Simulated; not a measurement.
# The cost of calculations on Ba2HgTl

The system is a crystal of composition Ba2HgTl. A relaxation of cell and atoms at the r²SCAN level (4 atoms, 10×10×10 k mesh) took 72 s, on 1 thread of an Arm Neoverse V2.

Starting cell: 4 atoms, space group Fm-3m, edges of 5.975 Å, angles of 60°, 37.72 Å³ per atom. Relaxations of cell and atoms, computed with an electronic-structure code. Settings: a 10×10×10 k mesh; no spin polarisation.

| Method | Basis | Relaxed volume (Å³/atom) | Gap (eV) | Wall time | Hardware |
| --- | --- | --- | --- | --- | --- |
| PBE | PAW, 420 eV | 38.36 | none | 52 s | 1 thread, Intel Xeon Platinum 8259CL (Cascade Lake) |
| r²SCAN | PAW, 500 eV | 37.52 | none | 72 s | 1 thread, Arm Neoverse V2 |

No cost ratio is given, since the runs differ in hardware and settings.

The r²SCAN run was launched with `dft run input.yaml --threads 1 --pin off --max-ram 2560MiB --backend cpu --events-out ev --progress --plain --runs-dir out`.

Times are wall-clock times, each measured once on a host shared with other jobs, which makes it rough. The program was a development build of December 2026, and later builds may differ in speed. The results hold for the settings shown, and need not be converged.
